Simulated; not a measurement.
# What LDA and CCSD(T) cost for CBrClFI

CBrClFI (SMILES FC(Cl)(Br)I) has 5 atoms, and is taken here as neutral and with spin multiplicity 1. A run at the CCSD(T)/def2-TZVPP level (202 basis functions) finished in 3.1 min, on 4 threads of an Arm Neoverse V1. Every run below took under five minutes.

Neighbour distances: C–I 2.15 Å, C–Br 1.94 Å, C–Cl 1.75 Å, C–F 1.33 Å. Single points, computed with an electronic-structure code. Each one ran with 4 threads of an Arm Neoverse V1.

| Method | Basis | Energy (hartree) | Correlation energy (hartree) | HOMO–LUMO gap (eV) | Dipole (D) | Wall time | Notes |
| --- | --- | --- | --- | --- | --- | --- | --- |
| LDA | def2-TZVPP (202 functions) | −3463.64614 | – | 3.31 | – | 1.1 s | core potential |
| revPBE-D4 | def2-TZVPP (202 functions) | −3469.77637 | – | 3.37 | – | 1.9 s | core potential |
| B97M-V | def2-TZVPP (202 functions) | −3469.42804 | – | 3.87 | – | 8.5 s | core potential |
| r²SCAN-D4 | def2-TZVPP (202 functions) | −3470.07470 | – | 3.71 | 0.47 | 5.5 s | core potential; also forces |
| HF | STO-3G (64 functions) | −9985.36003 | – | – | – | 0.40 s | no search from other starts |
| HSE06-D4 | def2-TZVPP (202 functions) | −3469.48404 | – | 4.64 | – | 3.9 s | core potential |
| PBE0-D4 | def2-TZVPP (202 functions) | −3469.49457 | – | 5.41 | – | 3.5 s | core potential |
| r²SCANh-D4 | def2-TZVPP (202 functions) | −3470.05264 | – | 4.47 | – | 6.5 s | core potential |
| B2PLYP | def2-TZVPP (202 functions) | −3469.29609 | – | – | – | 6.0 s | 20 frozen orbitals; core potential |
| MP2 | def2-QZVPP (355 functions) | −3467.90325 | −1.92444 | – | – | 17 s | 20 frozen orbitals; core potential |
| RPA@PBE | def2-TZVPP (202 functions) | −3467.78601 | −1.94420 | – | – | 6.0 s | 20 frozen orbitals; core potential |
| CCSD(T) | def2-TZVPP (202 functions) | −3467.32121 | −1.41176 | – | – | 3.1 min | 20 frozen orbitals; core potential |

At the same numerical settings on the same kind of machine, B2PLYP/def2-TZVPP took about 5.2 times as long as LDA/def2-TZVPP, RPA@PBE/def2-TZVPP about 5.2 times and CCSD(T)/def2-TZVPP about 160 times. No ratio to LDA/def2-TZVPP is drawn for r²SCAN-D4/def2-TZVPP or MP2/def2-QZVPP, since the runs differ in settings.

The CCSD(T)/def2-TZVPP run was launched with `dft run in.yaml --threads 4 --pin off --events-out ev --progress --plain --max-ram 10444MiB`.

Times are wall-clock times, each measured once on a host shared with other jobs, which makes it rough. The program was a development build of December 2026, and later builds may differ in speed. Unless noted, its times include a search for a lower state from other starts. Results belong to these settings; their convergence is not shown here.
